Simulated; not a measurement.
How long does r²SCAN take for MnB4?

The system is a crystal of composition MnB4. A run at the r²SCAN level (10 atoms, 4×4×6 k mesh) needed 56 s, on 1 thread of an Arm Neoverse V2. Every run below took under five minutes.

Cell: 10 atoms, space group Pnnm, edges of 4.593, 5.332 and 2.937 Å, angles of 90°, 7.19 Å³ per atom. Single points with forces, stress and populations, run with an electronic-structure code. Settings: spin-polarised.

Method  Basis        k mesh  Gap (eV)  Pressure (GPa)  Largest force (eV/Å)  Net moment (μB)  Wall time  Hardware                                                 Notes
PBE     PAW, 420 eV  4×4×6   none      2.5             0.072                 1.22             22 s       1 thread, Arm Neoverse V2
PBEsol  PAW, 420 eV  8×6×12  none      −3.2            0.100                 1.08             3.6 min    2 threads, Intel Xeon at 2.5 GHz (Skylake/Cascade Lake)  also Bader charges and fields on a grid
r²SCAN  PAW, 500 eV  4×4×6   none      −0.1            0.024                 1.35             56 s       1 thread, Arm Neoverse V2

No ratio to PBE is drawn for r²SCAN, since the runs differ in settings.

The r²SCAN run was launched with:
    dft run input.yaml --threads 1 --pin off --max-ram 3072MiB --backend cpu --events-out ev --progress --plain --runs-dir out

Times are wall-clock times, each measured once on a shared host, where other jobs can slow it. The program was a development build of December 2026, and later builds may differ in speed. With spin, its times can include a search for a lower state. Some runs may not have reached the lowest state. Results belong to these settings; their convergence is not shown here.
